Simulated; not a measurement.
# How long does r²SCAN take for CH5AgSi?

CH5AgSi has 8 atoms, and is taken here as neutral and with spin multiplicity 1. A run at the r²SCAN-D4/def2-SVP level (88 basis functions) finished in 3.3 s, on 1 thread of an Arm Neoverse V1. Every run below took under ten seconds.

Neighbour distances: Ag–Si 2.38 Å, Si–C 1.93 Å, Ag–H 1.56 Å, C–H 1.09 Å. Single points, computed with an electronic-structure code. Each one ran with 1 thread of an Arm Neoverse V1.
- r²SCAN-D4 (def2-SVP, 88 functions; no search from other starts; core potential): 3.3 s; energy −477.33544 hartree
- HF (STO-3G, 46 functions): 0.78 s; energy −5472.40115 hartree

No ratio is drawn from the two times, since the runs differ in settings.

The r²SCAN-D4/def2-SVP run was launched with `dft run input.yaml --threads 1 --pin off --max-ram 2610MiB --events-out events.jsonl --progress --plain --runs-dir runs`.

Times are wall-clock times, each measured once on a shared host, where other jobs can slow it. The times of the program are those of a development build of December 2026. Unless noted, its times include a search for a lower state from other starts. Results belong to these settings; their convergence is not shown here.
